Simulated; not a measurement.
Timings for ZrH2O2Cl2: HF and r²SCAN

ZrH2O2Cl2 has 7 atoms, and is taken here as neutral and with spin multiplicity 1. A run at the r²SCAN-D4/def2-SVP level (105 basis functions) took 1.2 s, on 2 threads of an Intel Xeon 6975P-C (Granite Rapids).

Neighbour distances: Zr–Cl 2.30 to 2.62 Å, Zr–O 1.73 to 1.88 Å, Cl–H 1.29 Å, O–H 0.96 Å. Single points, run with an electronic-structure code. Each one ran with 2 threads of an Intel Xeon 6975P-C (Granite Rapids).

Method     Basis                     Energy (hartree)  HOMO–LUMO gap (eV)  Wall time  Notes
r²SCAN-D4  def2-SVP (105 functions)  −1118.76393       3.99                1.2 s      no search from other starts; core potential
HF         STO-3G (57 functions)     −4561.42881       –                   0.38 s

No cost ratio is given, since the runs differ in settings.

The r²SCAN-D4/def2-SVP run was launched with:
    dft run input.yaml --threads 2 --pin off --max-ram 5220MiB --events-out events.jsonl --progress --plain --runs-dir runs

Times are wall-clock times, each measured once on a host shared with other jobs, which makes it rough. The program was a development build of December 2026, and later builds may differ in speed. Unless noted, its times include a search for a lower state from other starts. Results belong to these settings; their convergence is not shown here.
